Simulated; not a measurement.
The cost of calculations on C5H9NS

C5H9NS (SMILES CC1C=C(S)NC1) has 16 atoms, and is taken here as neutral and with spin multiplicity 1. A run at the CCSD(T)/def2-SVP level (147 basis functions) took 55 s, on 2 threads of an Arm Neoverse V2. Every run below took under a minute.

Neighbour distances include: C–S 1.77 Å, C–N 1.40 to 1.47 Å, C–C 1.36 to 1.55 Å, S–H 1.36 Å. Single points, computed with an electronic-structure code. Hardware for each run: 2 threads of an Arm Neoverse V2.

Method   Basis                       Energy (hartree)  Correlation energy (hartree)  Wall time  Notes
MP2      def2-TZVPP (354 functions)  −647.84937        −1.21965                      17 s       11 frozen orbitals
CCSD(T)  def2-SVP (147 functions)    −647.31165        −1.09438                      55 s       11 frozen orbitals

No ratio is drawn from the two times, since the runs differ in settings.

Another geometry was used too. Neighbour distances include: C–S 1.76 Å, C–N 1.38 to 1.46 Å, C–C 1.33 to 1.55 Å, S–H 1.33 Å. Single point, computed with an electronic-structure code. Settings: def2-SVP (147 functions); no search from other starts. r²SCAN-D4 took 3.9 s on 2 threads of an Arm Neoverse V2. Result: energy −648.38259 hartree, HOMO–LUMO gap 4.54 eV.

The CCSD(T)/def2-SVP run was launched with:
    dft run input.yaml --threads 2 --pin off --max-ram 5220MiB --events-out events.jsonl --progress --plain --runs-dir runs

Times are wall-clock times, each measured once on a shared host, where other jobs can slow it. The program was a development build of December 2026, and later builds may differ in speed. Unless noted, its times include a search for a lower state from other starts. The results hold for the settings shown, and need not be converged.
